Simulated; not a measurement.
# Timings for Si2H2TeF: HF and r²SCAN

Si2H2TeF (SMILES F[SiH2][Te]#[Si+]) has 6 atoms, and is taken here with a charge of +1 and with spin multiplicity 1. A run at the r²SCAN-D4/def2-SVP level (86 basis functions) took 1.2 s, on 1 thread of an Intel Xeon 6975P-C (Granite Rapids). Every run below took under ten seconds.

Neighbour distances: Si–Te 2.44 to 2.60 Å, Si–F 1.60 Å, Si–H 1.44 Å. Single points, run with an electronic-structure code. Each one ran with 1 thread of an Intel Xeon 6975P-C (Granite Rapids).

| Method | Basis | Energy (hartree) | HOMO–LUMO gap (eV) | Wall time | Notes |
| --- | --- | --- | --- | --- | --- |
| r²SCAN-D4 | def2-SVP (86 functions) | −947.55562 | 2.29 | 1.2 s | no search from other starts; core potential |
| HF | STO-3G (52 functions) | −7217.40773 | – | 0.40 s |  |

No ratio is drawn from the two times, since the runs differ in settings.

The r²SCAN-D4/def2-SVP run was launched with `dft run input.yaml --threads 1 --pin off --max-ram 2610MiB --events-out events.jsonl --progress --plain --runs-dir runs`.

Each time is the wall time of a single run on a shared host, where other jobs can slow it. The times of the program are those of a development build of December 2026. Unless noted, its times include a search for a lower state from other starts. Results belong to these settings; their convergence is not shown here.
